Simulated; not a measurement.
# Al48N47HO: results and run times by method

The system is a supercell of composition Al48N47HO with a charge of +1 per cell. A run at the HSE06 level (97 atoms, 1×1×1 shifted k mesh) finished in 44 s, on one NVIDIA GB300 GPU and 8 threads of an Arm Neoverse V2. Every run below took under a minute.

Cell: 97 atoms, edges of 9.341, 10.787 and 9.967 Å, angles of 90°, 10.35 Å³ per atom. Single point with forces, populations and analysis of states, run with an electronic-structure code. Settings: plane waves to 420 eV with PAW; a 1×1×1 shifted k mesh; spin-polarised; symmetry off. HSE06 took 44 s on one NVIDIA GB300 GPU and 8 threads of an Arm Neoverse V2. Result: gap 2.53 eV, largest force 0.218 eV/Å, net moment 1.00 μB.

Starting cell: 97 atoms, edges of 9.341, 10.787 and 9.967 Å, angles of 90°, 10.35 Å³ per atom. Its atoms' positions may differ from those above. Relaxation of the atoms, run with an electronic-structure code. Further output: populations. Settings: plane waves to 420 eV with PAW; a 1×1×1 shifted k mesh; spin-polarised; symmetry off. PBEsol took 9.5 s on one NVIDIA GB300 GPU and 8 threads of an Arm Neoverse V2. Result: gap 1.05 eV, net moment 1.00 μB.

The HSE06 run was launched with `dft run in.yaml --threads 8 --pin off --max-ram 118750MiB --runs-dir r --events-out ev --progress --plain --backend cuda --devices 0,`.

Each time is the wall time of a single run on a host shared with other jobs, which makes it rough. Other jobs may have used the GPU too. The times of the program are those of a development build of December 2026. With spin, its times can include a search for a lower state. Gaps lie between the cell's highest filled and lowest empty level on the k mesh. Results belong to these settings; their convergence is not shown here.
